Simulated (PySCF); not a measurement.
How long does PBE0 take for C5H5BrO2Si?

C5H5BrO2Si (SMILES O=c1occ(Br)cc1[SiH3]) has 14 atoms, and is taken here as neutral and with spin multiplicity 1. An NMR calculation at the PBE0/pcSseg-1 level (209 basis functions) took 34 s in PySCF, on 1 thread of an AMD EPYC 7B13 (Zen 3).

Neighbour distances include: C–Br 1.89 Å, Si–C 1.89 Å, C–O 1.21 to 1.38 Å, C–C 1.35 to 1.44 Å. NMR calculations, run with PySCF 2.14.0 (with in-house routines). Settings: pcSseg-1 (209 functions); density fitting. Each run used 1 thread of an AMD EPYC 7B13 (Zen 3).

Method  Mean C shielding (ppm)  Mean H shielding (ppm)  HOMO–LUMO gap (eV)  Wall time  Notes
KT2     45.6                    25.85                   3.09                25 s       continuum solvent, dimethylsulfoxide
PBE0    38.5                    26.01                   4.85                34 s       also field gradients

No ratio is drawn from the two times, since the runs differ in settings.

Each time is the wall time of a single run on a host shared with other jobs, which makes it rough. Results belong to these settings; their convergence is not shown here.
